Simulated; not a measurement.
# What HF and r²SCAN cost for CH3GeN

CH3GeN has 6 atoms, and is taken here as neutral and with spin multiplicity 1. A run at the r²SCAN-D4/def2-SVP level (75 basis functions) took 0.86 s, on 2 threads of an Arm Neoverse V2.

Neighbour distances: Ge–N 1.85 Å, Ge–C 2.00 Å, C–N 1.31 Å, N–H 1.02 Å. No bond of normal length joins CHGeN, H and H, which come within 0.80 Å. Single points, run with an electronic-structure code. Each run used 2 threads of an Arm Neoverse V2.

| Method | Basis | Energy (hartree) | Wall time | Notes |
| --- | --- | --- | --- | --- |
| r²SCAN-D4 | def2-SVP (75 functions) | −2171.11993 | 0.86 s | no search from other starts |
| HF | STO-3G (31 functions) | −2144.44377 | 0.10 s |  |

No cost ratio is given, since the runs differ in settings.

The r²SCAN-D4/def2-SVP run was launched with `dft run input.yaml --threads 2 --pin off --max-ram 4350MiB --events-out events.jsonl --progress --plain --runs-dir runs`.

Times are wall-clock times, each measured once on a shared host, where other jobs can slow it. The times of the program are those of a development build of December 2026. Unless noted, its times include a search for a lower state from other starts. The results hold for the settings shown, and need not be converged.
